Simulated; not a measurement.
C16H8CaN8 at 6 levels of theory: results, times and hardware

C16H8CaN8 has 33 atoms, and is taken here as neutral and with spin multiplicity 1. A run at the RPA@PBE/def2-SVP level (400 basis functions) finished in 4.5 s, on one NVIDIA H100 GPU and 4 threads of an AMD EPYC 7R13 (Zen 3), building on an earlier run.

Neighbour distances: Ca–N 2.27 Å, C–N 1.34 to 1.38 Å, C–C 1.37 to 1.47 Å, C–H 1.10 Å. Single points, computed with an electronic-structure code. Settings: no search from other starts. Each run used one NVIDIA H100 GPU and 4 threads of an AMD EPYC 7R13 (Zen 3).

Method     Basis                      Energy (hartree)  Correlation energy (hartree)  HOMO–LUMO gap (eV)  Dipole (D)  Wall time  Notes
PBE-D4     def2-SVP (400 functions)   −1728.03788       –                             1.85                –           2.6 s      started from an earlier run
r²SCAN-D4  def2-TZVP (828 functions)  −1730.05086       –                             1.89                4.09        4.9 s      density fitting; started from an earlier run; also forces
HF         STO-3G (141 functions)     −1703.00902       –                             6.91                –           1.4 s
PBE0-D4    def2-SVP (400 functions)   −1728.08816       –                             2.87                –           2.8 s      started from an earlier run
MP2        def2-SVP (400 functions)   −1725.57893       −3.50265                      –                   –           7.0 s      29 frozen orbitals; started from an earlier run
RPA@PBE    def2-SVP (400 functions)   −1727.07357       −5.20053                      –                   –           4.5 s      29 frozen orbitals; started from an earlier run

No ratio to PBE-D4/def2-SVP is drawn for the higher levels, because of different settings or a start from an earlier run.

The RPA@PBE/def2-SVP run was launched with:
    dft run in.yaml --threads 4 --pin off --events-out ev --progress --plain --max-ram 46080MiB --backend cuda --devices 0, --max-vram 37GiB

Times are wall-clock times, each measured once on a host shared with other jobs, which makes it rough. Other jobs may have used the GPU too. The times of the program are those of a development build of December 2026. The results hold for the settings shown, and need not be converged.
